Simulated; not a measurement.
What r²SCAN and HSE06 cost for Ge63Sb

The system is a supercell of composition Ge63Sb with a charge of −1 per cell. A run at the HSE06 level (64 atoms, 1×1×1 shifted k mesh) took 64 s, on one NVIDIA GB300 GPU and 8 threads of an Arm Neoverse V2. Every run below took under five minutes.

Cell: 64 atoms, edges of 11.351 Å, angles of 90°, 22.85 Å³ per atom. Single points with forces, populations and analysis of states, computed with an electronic-structure code. Settings: a 1×1×1 shifted k mesh; no spin polarisation; symmetry off. Each run used one NVIDIA GB300 GPU and 8 threads of an Arm Neoverse V2.

Method  Basis        Gap (eV)  Largest force (eV/Å)  Wall time
r²SCAN  PAW, 500 eV  0.53      0.034                 8.2 s
HSE06   PAW, 420 eV  –         0.058                 64 s

No ratio is drawn from the two times, since the runs differ in settings. At one k point in this cell, the results of HSE06 may be off.

The HSE06 run was launched with:
    dft run in.yaml --threads 8 --pin off --max-ram 118750MiB --runs-dir r --events-out ev --progress --plain --backend cuda --devices 0,

Each time is the wall time of a single run on a host shared with other jobs, which makes it rough. Other jobs may have used the GPU too. The times of the program are those of a development build of December 2026. Gaps lie between the cell's highest filled and lowest empty level on the k mesh. Results belong to these settings; their convergence is not shown here.
